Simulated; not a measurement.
# GaNH2: results and run times by method

GaNH2 has 4 atoms, and is taken here as neutral and with spin multiplicity 3, which need not be its ground state. A run at the CCSDTQ/cc-pVDZ level (51 basis functions) finished in 44 s, on one NVIDIA H100 GPU and 2 threads of an AMD EPYC 7R13 (Zen 3).

Neighbour distances: Ga–N 1.87 Å, N–H 1.01 Å. Single points, run with an electronic-structure code.

| Method | Basis | Energy (hartree) | Correlation energy (hartree) | Wall time | Hardware | Notes |
| --- | --- | --- | --- | --- | --- | --- |
| PBE | cc-pVDZ (51 functions) | −1980.31738 | – | 5.5 s | 1 thread, AMD EPYC 7R13 (Zen 3) | unrestricted |
| r²SCAN | cc-pVDZ (51 functions) | −1980.63640 | – | 10 s | 1 thread, AMD EPYC 7R13 (Zen 3) | unrestricted |
| HF | cc-pVDZ (51 functions) | −1978.76503 | – | 1.5 s | 1 thread, AMD EPYC 7R13 (Zen 3) | unrestricted |
| B3LYP | cc-pVDZ (51 functions) | −1980.72623 | – | 1.9 s | 1 thread, AMD EPYC 7R13 (Zen 3) | unrestricted |
| PBE0 | cc-pVDZ (51 functions) | −1980.36195 | – | 1.8 s | 1 thread, AMD EPYC 7R13 (Zen 3) | unrestricted |
| ωB97M-V | cc-pVDZ (51 functions) | −1980.54758 | – | 7.0 s | 1 thread, AMD EPYC 7R13 (Zen 3) | unrestricted |
| B2PLYP | cc-pVDZ (51 functions) | −1980.20638 | – | 3.5 s | 1 thread, AMD EPYC 7R13 (Zen 3) | 15 frozen orbitals; unrestricted |
| RPA@PBE | cc-pVDZ (51 functions) | −1979.08758 | −0.35422 | 7.5 s | 1 thread, AMD EPYC 7R13 (Zen 3) | 15 frozen orbitals; unrestricted |
| CCSD(T) | cc-pVDZ (51 functions) | −1978.99358 | −0.22855 | 8.0 s | 1 thread, AMD EPYC 7R13 (Zen 3) | 15 frozen orbitals; unrestricted |
| CCSD(T) | cc-pVTZ (101 functions) | −1979.13730 | −0.27850 | 11 s | 1 × NVIDIA H100 + 2 threads, AMD EPYC 7R13 (Zen 3) | 15 frozen orbitals; unrestricted; also forces |
| CCSDT(Q) | cc-pVDZ (51 functions) | −1978.99498 | −0.22994 | 19 s | 1 thread, AMD EPYC 7R13 (Zen 3) | 15 frozen orbitals; unrestricted |
| CCSDTQ | cc-pVDZ (51 functions) | −1978.99426 | −0.23101 | 44 s | 1 × NVIDIA H100 + 2 threads, AMD EPYC 7R13 (Zen 3) | 15 frozen orbitals; restricted open-shell |

No ratio to PBE/cc-pVDZ is drawn for the higher levels, because of different hardware or settings or searches for a lower state. CCSDT(Q)/cc-pVDZ lies 1.40 millihartree below CCSD(T)/cc-pVDZ.

The CCSDTQ/cc-pVDZ run was launched with `dft run in.yaml --threads 2 --pin off --events-out ev --progress --plain --max-ram 16896MiB --backend cuda --devices 0, --max-vram 18GiB`.

Times are wall-clock times, each measured once on a shared host, where other jobs can slow it. Other jobs may have used the GPU too. The times of the program are those of a development build of December 2026. Unless noted, its times include a search for a lower state from other starts. The results hold for the settings shown, and need not be converged.
